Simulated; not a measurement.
How long does r²SCAN take for InBSiO?

InBSiO has 4 atoms, and is taken here as neutral and with spin multiplicity 1. A run at the r²SCAN-D4/def2-SVP level (72 basis functions) finished in 1.2 s, on 1 thread of an Intel Xeon 6975P-C (Granite Rapids). Every run below took under ten seconds.

Neighbour distances include: In–Si 2.79 Å, In–O 2.53 Å, In–B 2.53 Å, Si–O 1.74 Å. Single points, run with an electronic-structure code. Each one ran with 1 thread of an Intel Xeon 6975P-C (Granite Rapids).

Method     Basis                    Energy (hartree)  HOMO–LUMO gap (eV)  Wall time  Notes
r²SCAN-D4  def2-SVP (72 functions)  −579.45548        0.18                1.2 s      no search from other starts; core potential
HF         STO-3G (46 functions)    −6066.56204       –                   0.97 s

No cost ratio is given, since the runs differ in settings.

The r²SCAN-D4/def2-SVP run was launched with:
    dft run input.yaml --threads 1 --pin off --max-ram 2610MiB --events-out events.jsonl --progress --plain --runs-dir runs

Each time is the wall time of a single run on a host shared with other jobs, which makes it rough. The program was a development build of December 2026, and later builds may differ in speed. Unless noted, its times include a search for a lower state from other starts. The results hold for the settings shown, and need not be converged.
